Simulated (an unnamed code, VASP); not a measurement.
# TiHgS3: PBEsol and r²SCAN

The system is a crystal of composition TiHgS3. A relaxation of cell and atoms at the r²SCAN+rVV10 level (10 atoms, 8×8×4 k mesh) took 3.2 min in the unnamed code, on 4 threads of an Arm Neoverse V1.

Starting cell: 10 atoms, space group Cmcm, edges of 7.079, 7.079 and 7.707 Å, angles of 90°, 90° and 152°, 18.11 Å³ per atom. Relaxation of cell and atoms, computed with the unnamed code. Further output: fields on a grid. Settings: plane waves to 500 eV with PAW; an 8×8×4 k mesh; no spin polarisation. r²SCAN+rVV10 took 3.2 min on 4 threads of an Arm Neoverse V1. Result: relaxed volume 18.54 Å³/atom, no gap.

The cell is the same as at the start above. Single point with forces and stress, run with VASP 6.6.1. Settings: plane waves to 550 eV with PAW (Hg_sv_GW, S, Ti_sv); a 6×6×2 k mesh; no spin polarisation; PBEsol with 1 MPI rank on an Intel Xeon. Result: no gap, pressure 0.0 GPa, largest force 0.013 eV/Å.

The r²SCAN+rVV10 run was launched with `dft run input.yaml --threads 4 --pin off --max-ram 4608MiB --backend cpu --events-out ev --progress --plain --runs-dir out`.

Each time is the wall time of a single run on a host shared with other jobs, which makes it rough. The unnamed code was a development build of December 2026, and later builds may differ in speed. The results hold for the settings shown, and need not be converged.
